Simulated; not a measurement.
# BSnGeH2F: results and run times by method

BSnGeH2F (SMILES F[BH][Ge]#[SnH]) has 6 atoms, and is taken here as neutral and with spin multiplicity 1. A run at the r²SCAN-D4/def2-SVP level (96 basis functions) finished in 6.9 s, on 1 thread of an AMD EPYC (Zen 3). Every run below took under ten seconds.

Neighbour distances include: Sn–Ge 2.61 Å, B–Ge 2.02 Å, B–F 1.33 Å, Sn–H 1.80 Å. Single points, computed with an electronic-structure code. Hardware for each run: 1 thread of an AMD EPYC (Zen 3).
- r²SCAN-D4 (def2-SVP, 96 functions; no search from other starts; core potential): 6.9 s; energy −2416.85361 hartree, HOMO–LUMO gap 1.74 eV
- HF (STO-3G, 57 functions): 3.6 s; energy −8138.58287 hartree

No ratio is drawn from the two times, since the runs differ in settings.

The r²SCAN-D4/def2-SVP run was launched with `dft run input.yaml --threads 1 --pin off --max-ram 2610MiB --events-out events.jsonl --progress --plain --runs-dir runs`.

Times are wall-clock times, each measured once on a host shared with other jobs, which makes it rough. The program was a development build of December 2026, and later builds may differ in speed. Unless noted, its times include a search for a lower state from other starts. Results belong to these settings; their convergence is not shown here.
